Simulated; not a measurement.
# The cost of calculations on H4O3

H4O3 (SMILES O.OO) has 7 atoms, and is taken here as neutral and with spin multiplicity 1. A run at the CCSD(T)/def2-TZVPPD level (188 basis functions) finished in 46 s, on 2 threads of an Arm Neoverse V2. Every run below took under a minute.

Neighbour distances: O–O 1.43 Å, O–H 0.96 to 0.98 Å. No bond of normal length joins H2O and H2O2, which come within 1.90 Å. Single points, computed with an electronic-structure code. Each run used 2 threads of an Arm Neoverse V2.

| Method | Basis | Energy (hartree) | Correlation energy (hartree) | HOMO–LUMO gap (eV) | Wall time | Notes |
| --- | --- | --- | --- | --- | --- | --- |
| BLYP-D4 | def2-TZVPPD (188 functions) | −228.07094 | – | – | 1.6 s |  |
| PBE-D4 | def2-TZVPPD (188 functions) | −227.86600 | – | – | 1.2 s |  |
| B97M-V | def2-TZVPPD (188 functions) | −228.02104 | – | – | 5.0 s |  |
| r²SCAN-D4 | def2-TZVPPD (188 functions) | −227.98325 | – | – | 2.3 s |  |
| HF | STO-3G (19 functions) | −223.73389 | – | – | 0.05 s |  |
| HSE06-D4 | def2-TZVPPD (188 functions) | −227.84564 | – | – | 1.9 s |  |
| PBE0-D4 | def2-TZVPPD (188 functions) | −227.85584 | – | 7.98 | 1.7 s |  |
| ωB97M-V | def2-TZVPPD (188 functions) | −228.02156 | – | – | 4.8 s |  |
| B2PLYP | def2-TZVPPD (188 functions) | −227.95069 | – | – | 3.5 s | 3 frozen orbitals |
| MP2 | def2-QZVPPD (330 functions) | −227.74856 | −0.82264 | – | 10 s | 3 frozen orbitals |
| CCSD(T) | def2-TZVPPD (188 functions) | −227.72157 | −0.80492 | – | 46 s | 3 frozen orbitals |

At the same numerical settings on the same kind of machine, ωB97M-V/def2-TZVPPD took about 4.0 times as long as PBE-D4/def2-TZVPPD, B2PLYP/def2-TZVPPD about 2.9 times and CCSD(T)/def2-TZVPPD about 38 times. No ratio to PBE-D4/def2-TZVPPD is drawn for MP2/def2-QZVPPD, since the runs differ in settings.

The CCSD(T)/def2-TZVPPD run was launched with `dft run in.yaml --threads 2 --pin off --events-out ev --progress --plain --max-ram 5222MiB`.

Times are wall-clock times, each measured once on a host shared with other jobs, which makes it rough. The times of the program are those of a development build of December 2026. Unless noted, its times include a search for a lower state from other starts. Results belong to these settings; their convergence is not shown here.
